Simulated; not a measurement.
# The cost of calculations on GaBSnNH3

GaBSnNH3 has 7 atoms, and is taken here as neutral and with spin multiplicity 1. A run at the r²SCAN-D4/def2-SVP level (101 basis functions) finished in 1.8 s, on 1 thread of an Intel Xeon 6975P-C (Granite Rapids). Every run below took under ten seconds.

Neighbour distances: B–Sn 2.28 Å, Ga–N 1.91 Å, B–N 1.27 Å, Sn–H 1.81 Å. No bond of normal length joins GaBSnNH, H and H, which come within 0.80 Å. Single points, run with an electronic-structure code. Each run used 1 thread of an Intel Xeon 6975P-C (Granite Rapids).
- r²SCAN-D4 (def2-SVP, 101 functions; no search from other starts; core potential): 1.8 s; energy −2220.23905 hartree, HOMO–LUMO gap 1.96 eV
- HF (STO-3G, 58 functions): 4.5 s; energy −7943.92557 hartree

No cost ratio is given, since the runs differ in settings.

The r²SCAN-D4/def2-SVP run was launched with `dft run input.yaml --threads 1 --pin off --max-ram 2610MiB --events-out events.jsonl --progress --plain --runs-dir runs`.

Each time is the wall time of a single run on a shared host, where other jobs can slow it. The program was a development build of December 2026, and later builds may differ in speed. Unless noted, its times include a search for a lower state from other starts. Results belong to these settings; their convergence is not shown here.
